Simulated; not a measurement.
# Timings for BHSeO: HF and r²SCAN

BHSeO has 4 atoms, and is taken here as neutral and with spin multiplicity 1. A run at the r²SCAN-D4/def2-SVP level (65 basis functions) took 3.9 s, on 2 threads of an Arm Neoverse V1.

Neighbour distances: B–O 1.19 Å, B–H 1.15 Å. No bond of normal length joins BHO and Se, which come within 3.43 Å. Single points, computed with an electronic-structure code. Each run used 2 threads of an Arm Neoverse V1.

| Method | Basis | Energy (hartree) | Wall time | Notes |
| --- | --- | --- | --- | --- |
| r²SCAN-D4 | def2-SVP (65 functions) | −2501.69450 | 3.9 s | no search from other starts |
| HF | STO-3G (29 functions) | −2472.26551 | 0.26 s |  |

No ratio is drawn from the two times, since the runs differ in settings.

The r²SCAN-D4/def2-SVP run was launched with `dft run input.yaml --threads 2 --pin off --max-ram 4350MiB --events-out events.jsonl --progress --plain --runs-dir runs`.

Each time is the wall time of a single run on a host shared with other jobs, which makes it rough. The program was a development build of December 2026, and later builds may differ in speed. Unless noted, its times include a search for a lower state from other starts. Results belong to these settings; their convergence is not shown here.
